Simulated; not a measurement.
# Timings for W2O6: PBE, CCSD(T) and more

W2O6 has 8 atoms, and is taken here as neutral and with spin multiplicity 1. A run at the CCSD(T)/def2-SVP level (148 basis functions) finished in 29 s, on 4 threads of an Intel Xeon 6975P-C (Granite Rapids), building on an earlier run.

Neighbour distances: W–W 2.91 Å, W–O 1.72 to 1.94 Å. Single points, run with an electronic-structure code. Settings: no search from other starts; core potential. Each one ran with 4 threads of an Intel Xeon 6975P-C (Granite Rapids).

| Method | Basis | Energy (hartree) | Correlation energy (hartree) | HOMO–LUMO gap (eV) | Wall time | Notes |
| --- | --- | --- | --- | --- | --- | --- |
| BLYP-D4 | def2-TZVP (266 functions) | −586.09911 | – | 2.33 | 1.8 s | started from an earlier run |
| PBE-D4 | def2-SVP (148 functions) | −585.19365 | – | – | 0.80 s |  |
| r²SCAN-D4 | def2-TZVP (266 functions) | −585.98662 | – | 2.84 | 3.2 s | started from an earlier run |
| HF | def2-TZVP (266 functions) | −582.38221 | – | 12.17 | 2.1 s | started from an earlier run |
| LC-ωPBE | def2-TZVP (266 functions) | −585.81249 | – | 9.75 | 2.6 s | started from an earlier run |
| PBE0-D4 | def2-TZVP (266 functions) | −585.58941 | – | 4.71 | 5.5 s | started from an earlier run; also forces |
| MP2 | def2-TZVP (266 functions) | −584.72489 | −2.34267 | – | 4.1 s | 6 frozen orbitals; started from an earlier run |
| RPA@PBE | def2-TZVP (266 functions) | −585.42409 | −3.20781 | – | 7.0 s | 6 frozen orbitals; started from an earlier run |
| CCSD(T) | def2-SVP (148 functions) | −583.62626 | −1.88378 | – | 29 s | 6 frozen orbitals; started from an earlier run |

No ratio to PBE-D4/def2-SVP is drawn for the higher levels, since the runs differ in settings.

The CCSD(T)/def2-SVP run was launched with `dft run in.yaml --threads 4 --pin off --events-out ev --progress --plain --max-ram 8704MiB`.

Each time is the wall time of a single run on a shared host, where other jobs can slow it. The times of the program are those of a development build of December 2026. Results belong to these settings; their convergence is not shown here.
